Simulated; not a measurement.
# What LDA and CCSD(T) cost for C2H4N2Si

C2H4N2Si (SMILES N=C1N=C[SiH2]1) has 9 atoms, and is taken here as neutral and with spin multiplicity 1. A run at the CCSD(T)/def2-TZVPP level (222 basis functions) finished in 2.0 min, on 2 threads of an Arm Neoverse V1. Every run below took under five minutes.

Neighbour distances include: Si–C 1.89 to 1.90 Å, C–N 1.25 to 1.45 Å, Si–H 1.49 Å, N–H 1.02 Å. Single points, run with an electronic-structure code. Hardware for each run: 2 threads of an Arm Neoverse V1.

| Method | Basis | Energy (hartree) | Correlation energy (hartree) | HOMO–LUMO gap (eV) | Dipole (D) | Wall time | Notes |
| --- | --- | --- | --- | --- | --- | --- | --- |
| LDA | def2-TZVPP (222 functions) | −474.86159 | – | 2.90 | – | 1.6 s |  |
| BLYP-D4 | def2-TZVPP (222 functions) | −477.58411 | – | 3.08 | – | 3.0 s |  |
| B97M-V | def2-TZVPP (222 functions) | −477.53350 | – | 3.67 | – | 13 s |  |
| r²SCAN-D4 | def2-TZVPP (222 functions) | −477.49116 | – | 3.42 | 2.52 | 7.0 s | also forces |
| BHLYP-D4 | def2-TZVPP (222 functions) | −477.51681 | – | 7.95 | – | 4.0 s |  |
| HSE06-D4 | def2-TZVPP (222 functions) | −477.27039 | – | 4.65 | – | 4.1 s |  |
| PBE0-D4 | def2-TZVPP (222 functions) | −477.28688 | – | 5.44 | – | 3.8 s |  |
| PBE-QIDH | def2-TZVPP (222 functions) | −477.16041 | – | – | – | 7.5 s | 9 frozen orbitals |
| MP2 | def2-QZVPP (418 functions) | −476.79714 | −0.87361 | – | – | 29 s | 9 frozen orbitals |
| RPA@PBE | def2-TZVPP (222 functions) | −477.17356 | −1.32812 | – | – | 9.0 s | 9 frozen orbitals |
| CCSD(T) | def2-TZVPP (222 functions) | −476.79555 | −0.88914 | – | – | 2.0 min | 9 frozen orbitals |

On like hardware and at like settings, PBE-QIDH/def2-TZVPP took about 4.7 times as long as LDA/def2-TZVPP, RPA@PBE/def2-TZVPP about 5.6 times and CCSD(T)/def2-TZVPP about 73 times. No ratio to LDA/def2-TZVPP is drawn for r²SCAN-D4/def2-TZVPP or MP2/def2-QZVPP, since the runs differ in settings.

The CCSD(T)/def2-TZVPP run was launched with `dft run in.yaml --threads 2 --pin off --events-out ev --progress --plain --max-ram 4352MiB`.

Each time is the wall time of a single run on a shared host, where other jobs can slow it. The times of the program are those of a development build of December 2026. Unless noted, its times include a search for a lower state from other starts. Results belong to these settings; their convergence is not shown here.
